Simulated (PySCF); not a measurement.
# C3H9ClFGaO: results and run times by method

C3H9ClFGaO (SMILES C[O+](CCF)[GaH2-][Cl]) has 16 atoms, and is taken here as neutral and with spin multiplicity 1. An NMR calculation at the PBE0/pcSseg-1 level (195 basis functions) took 35 s in PySCF, on 1 thread of an Arm Neoverse V2.

Neighbour distances include: Ga–Cl 2.08 Å, Ga–O 2.25 Å, C–F 1.38 Å, C–O 1.41 Å. NMR calculations with field gradients, run with PySCF 2.14.0 (with in-house routines). Settings: density fitting. Hardware for each run: 1 thread of an Arm Neoverse V2.

| Method | Basis | Mean C shielding (ppm) | Mean H shielding (ppm) | HOMO–LUMO gap (eV) | Wall time | Notes |
| --- | --- | --- | --- | --- | --- | --- |
| CAM-B3LYP | cc-pVDZ (160 functions) | 128.4 | 27.45 | 10.06 | 30 s |  |
| PBE0 | pcSseg-1 (195 functions) | 113.5 | 27.30 | 7.66 | 35 s | also fields on a grid |
| mPW1PW91 | 6-31G (103 functions) | 131.6 | 28.39 | 7.99 | 14 s | continuum solvent, chloroform |

No ratio to CAM-B3LYP/cc-pVDZ is drawn for PBE0/pcSseg-1 or mPW1PW91/6-31G, since the runs differ in settings.

Each time is the wall time of a single run on a shared host, where other jobs can slow it. The results hold for the settings shown, and need not be converged.
